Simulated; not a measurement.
# What PBE and B2PLYP cost for C6H4F3

C6H4F3 (SMILES FC1=CC=C[C+](F)C1F) has 13 atoms, and is taken here with a charge of +1 and with spin multiplicity 1. A run at the B2PLYP/def2-TZVPP level finished in 36 s, on 4 threads of an AMD EPYC (Zen 3). Every run below took under a minute.

Neighbour distances: C–F 1.29 to 1.34 Å, C–C 1.36 to 1.49 Å, C–H 1.08 to 1.12 Å. Single points, computed with an electronic-structure code. Settings: def2-TZVPP. Hardware for each run: 4 threads of an AMD EPYC (Zen 3).

| Method | Energy (hartree) | Wall time | Notes |
| --- | --- | --- | --- |
| LDA | −526.44692 | 6.3 s |  |
| PBE-D4 | −529.88867 | 16 s |  |
| r²SCAN-D4 | −530.19708 | 20 s |  |
| B3LYP-D4 | −530.46273 | 19 s |  |
| PBE0-D4 | −529.89617 | 12 s |  |
| ωB97M-V | −530.28878 | 38 s |  |
| B2PLYP | −530.08207 | 36 s | 9 frozen orbitals |

On like hardware and at like settings, r²SCAN-D4 took about 1.2 times as long as PBE-D4, ωB97M-V about 2.4 times and B2PLYP about 2.3 times.

The B2PLYP run was launched with `dft run input.yaml --threads 4 --pin off --max-ram 10240MiB --backend cpu --events-out ev --progress --plain --runs-dir out`.

Each time is the wall time of a single run on a shared host, where other jobs can slow it. The times of the program are those of a development build of December 2026. Unless noted, its times include a search for a lower state from other starts. Results belong to these settings; their convergence is not shown here.
